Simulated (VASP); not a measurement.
# Sr2CaCoO6 at 2 levels of theory: results, times and hardware

The system is a crystal of composition Sr2CaCoO6. A run at the r²SCAN level (10 atoms, 4×4×4 k mesh) finished in 3.3 min in VASP, with 1 MPI rank on an Intel Xeon Platinum 8559C (Emerald Rapids). Every run below took under five minutes.

Cell: 10 atoms, space group Fm-3m, edges of 5.646 Å, angles of 60°, 12.73 Å³ per atom. Single points, run with VASP 6.6.1. Settings: plane waves to 520 eV with PAW (Ca_sv, Co, O, Sr_sv); a 4×4×4 k mesh; no spin polarisation. Each run used 1 MPI rank on an Intel Xeon Platinum 8559C (Emerald Rapids).
- PBEsol: 65 s; no gap, pressure 0.2 GPa
- r²SCAN: 3.3 min; no gap, pressure 3.1 GPa

With matching settings and hardware, r²SCAN took about 3.0 times as long as PBEsol. The time of r²SCAN includes a first step with PBE, which took 62 s.

Each step of the r²SCAN run was launched with `mpirun -np 1 vasp_std > vasp.out`.

Each time is the wall time of a single run on a host shared with other jobs, which makes it rough. Results belong to these settings; their convergence is not shown here.
